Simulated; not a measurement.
# CH5AlFSn: results and run times by method

CH5AlFSn has 9 atoms, and is taken here with a charge of +1 and with spin multiplicity 1. A run at the CCSD(T)/def2-SVP level (97 basis functions) finished in 13 s, on 2 threads of an Intel Xeon at 2.5 GHz (Skylake/Cascade Lake).

Neighbour distances include: Al–Sn 2.69 Å, Sn–F 2.29 Å, Al–F 1.76 Å, Al–C 1.91 Å. Single points, computed with an electronic-structure code. Settings: core potential. Each run used 2 threads of an Intel Xeon at 2.5 GHz (Skylake/Cascade Lake).
- PBE0 (def2-TZVPD, 221 functions; also forces): 15 s; energy −597.33077 hartree, HOMO–LUMO gap 5.86 eV
- MP2 (def2-TZVPP, 224 functions; 11 frozen orbitals): 12 s; energy −596.21834 hartree, correlation energy −0.81678 hartree
- CCSD(T) (def2-SVP, 97 functions; 11 frozen orbitals): 13 s; energy −595.68335 hartree, correlation energy −0.54657 hartree

No ratio to PBE0/def2-TZVPD is drawn for MP2/def2-TZVPP or CCSD(T)/def2-SVP, since the runs differ in settings.

The CCSD(T)/def2-SVP run was launched with `dft run input.yaml --threads 2 --pin off --max-ram 4350MiB --events-out events.jsonl --progress --plain --runs-dir runs`.

Times are wall-clock times, each measured once on a shared host, where other jobs can slow it. The program was a development build of December 2026, and later builds may differ in speed. Unless noted, its times include a search for a lower state from other starts. Results belong to these settings; their convergence is not shown here.
